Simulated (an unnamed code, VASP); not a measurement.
# PBEsol and r²SCAN for K2ZrS3

The system is a crystal of composition K2ZrS3. A relaxation of cell and atoms at the r²SCAN+rVV10 level (6 atoms, 12×12×2 k mesh) finished in 44 s in the unnamed code, on 2 threads of an AMD EPYC 7R13 (Zen 3).

Starting cell: 6 atoms, space group P-3m1, edges of 3.746, 3.746 and 11.873 Å, angles of 90°, 90° and 120°, 24.05 Å³ per atom. Relaxation of cell and atoms, run with the unnamed code. Further output: fields on a grid. Settings: plane waves to 500 eV with PAW; a 12×12×2 k mesh; no spin polarisation. r²SCAN+rVV10 took 44 s on 2 threads of an AMD EPYC 7R13 (Zen 3). Result: relaxed volume 24.46 Å³/atom, no gap.

The cell is the same as at the start above. Single point with forces and stress, run with VASP 6.6.1. Settings: plane waves to 500 eV with PAW (K_sv, S, Zr_sv); a 6×6×2 k mesh; no spin polarisation; PBEsol. Result: no gap, pressure 0.1 GPa, largest force 0.009 eV/Å.

The r²SCAN+rVV10 run was launched with `dft run input.yaml --threads 2 --pin off --max-ram 20275MiB --backend cpu --events-out ev --progress --plain --runs-dir out`.

Each time is the wall time of a single run on a host shared with other jobs, which makes it rough. The unnamed code was a development build of December 2026, and later builds may differ in speed. The results hold for the settings shown, and need not be converged.
